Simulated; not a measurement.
How long does CCSD(T) take for C2H6SSe?

C2H6SSe (SMILES CC(S)[SeH]) has 10 atoms, and is taken here as neutral and with spin multiplicity 1. A run at the CCSD(T)/def2-TZVPP level (236 basis functions) needed 2.2 min, on 4 threads of an Arm Neoverse V2. Every run below took under five minutes.

Neighbour distances include: C–Se 1.96 Å, C–S 1.81 Å, C–C 1.51 Å, Se–H 1.47 Å. Single points, run with an electronic-structure code. Hardware for each run: 4 threads of an Arm Neoverse V2.

Method     Basis                       Energy (hartree)  Correlation energy (hartree)  HOMO–LUMO gap (eV)  Dipole (D)  Wall time  Notes
LDA        def2-TZVPP (236 functions)  −2874.05301       –                             4.29                –           1.1 s
revPBE-D4  def2-TZVPP (236 functions)  −2879.33592       –                             4.41                –           1.8 s
B97M-V     def2-TZVPP (236 functions)  −2879.06741       –                             4.93                –           8.5 s
r²SCAN-D4  def2-TZVPP (236 functions)  −2879.51755       –                             4.87                1.95        4.5 s      also forces
HSE06-D4   def2-TZVPP (236 functions)  −2879.08127       –                             5.68                –           3.1 s
LC-ωPBE    def2-TZVPP (236 functions)  −2879.11473       –                             11.41               –           2.4 s
PBE0-D4    def2-TZVPP (236 functions)  −2879.09124       –                             6.46                –           2.9 s
PBE-QIDH   def2-TZVPP (236 functions)  −2878.67233       –                             –                   –           5.5 s      16 frozen orbitals
MP2        def2-QZVPP (453 functions)  −2877.84996       −1.15196                      –                   –           20 s       16 frozen orbitals
RPA@PBE    def2-TZVPP (236 functions)  −2877.90614       −1.32246                      –                   –           4.5 s      16 frozen orbitals
CCSD(T)    def2-TZVPP (236 functions)  −2877.52452       −0.88905                      –                   –           2.2 min    16 frozen orbitals

With matching settings and hardware, PBE-QIDH/def2-TZVPP took about 4.8 times as long as LDA/def2-TZVPP, RPA@PBE/def2-TZVPP about 3.9 times and CCSD(T)/def2-TZVPP about 110 times. No ratio to LDA/def2-TZVPP is drawn for r²SCAN-D4/def2-TZVPP or MP2/def2-QZVPP, since the runs differ in settings.

The CCSD(T)/def2-TZVPP run was launched with:
    dft run in.yaml --threads 4 --pin off --events-out ev --progress --plain --max-ram 10444MiB

Each time is the wall time of a single run on a host shared with other jobs, which makes it rough. The program was a development build of December 2026, and later builds may differ in speed. Unless noted, its times include a search for a lower state from other starts. Results belong to these settings; their convergence is not shown here.
